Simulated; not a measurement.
# BSi2NH6ClF at 11 levels of theory: results, times and hardware

BSi2NH6ClF has 12 atoms, and is taken here as neutral and with spin multiplicity 1. A run at the CCSD(T)/def2-TZVPP level (303 basis functions) finished in 3.9 s, on one NVIDIA H100 GPU and 4 threads of an AMD EPYC 7R13 (Zen 3). Every run below took under ten seconds.

Neighbour distances include: B–Cl 1.77 Å, Si–N 1.76 Å, B–F 1.33 Å, B–N 1.40 Å. The geometry need not be a minimum. Single points, run with an electronic-structure code. Each run used one NVIDIA H100 GPU and 4 threads of an AMD EPYC 7R13 (Zen 3).

| Method | Basis | Energy (hartree) | Correlation energy (hartree) | HOMO–LUMO gap (eV) | Wall time | Notes |
| --- | --- | --- | --- | --- | --- | --- |
| LDA | def2-TZVPP (303 functions) | −1217.32638 | – | – | 2.1 s |  |
| PBE-D4 | def2-TZVPP (303 functions) | −1221.83760 | – | – | 2.0 s |  |
| B97M-V | def2-TZVPP (303 functions) | −1222.23418 | – | – | 2.3 s |  |
| r²SCAN-D4 | def2-TZVPP (303 functions) | −1222.36407 | – | – | 1.9 s |  |
| B3LYP-D4 | def2-TZVPP (303 functions) | −1222.61802 | – | – | 1.7 s |  |
| PBE0-D4 | def2-TZVPP (303 functions) | −1221.94719 | – | 8.27 | 1.7 s |  |
| ωB97M-V | def2-TZVPP (303 functions) | −1222.40842 | – | – | 2.5 s |  |
| B2PLYP | def2-TZVPP (303 functions) | −1222.04116 | – | – | 2.5 s | 18 frozen orbitals |
| MP2 | def2-QZVPP (561 functions) | −1220.85372 | −1.07231 | – | 6.0 s | 18 frozen orbitals |
| RPA@PBE | def2-TZVPP (303 functions) | −1221.32053 | −1.66104 | – | 4.4 s | 18 frozen orbitals |
| CCSD(T) | def2-TZVPP (303 functions) | −1220.83027 | −1.08830 | – | 3.9 s | 18 frozen orbitals |

No ratio to PBE-D4/def2-TZVPP is drawn for the higher levels, because of different settings or a GPU on a shared host.

The CCSD(T)/def2-TZVPP run was launched with `dft run in.yaml --threads 4 --pin off --events-out ev --progress --plain --max-ram 46080MiB --backend cuda --devices 0, --max-vram 37GiB`.

Each time is the wall time of a single run on a shared host, where other jobs can slow it. Other jobs may have used the GPU too. The times of the program are those of a development build of December 2026. Unless noted, its times include a search for a lower state from other starts. Results belong to these settings; their convergence is not shown here.
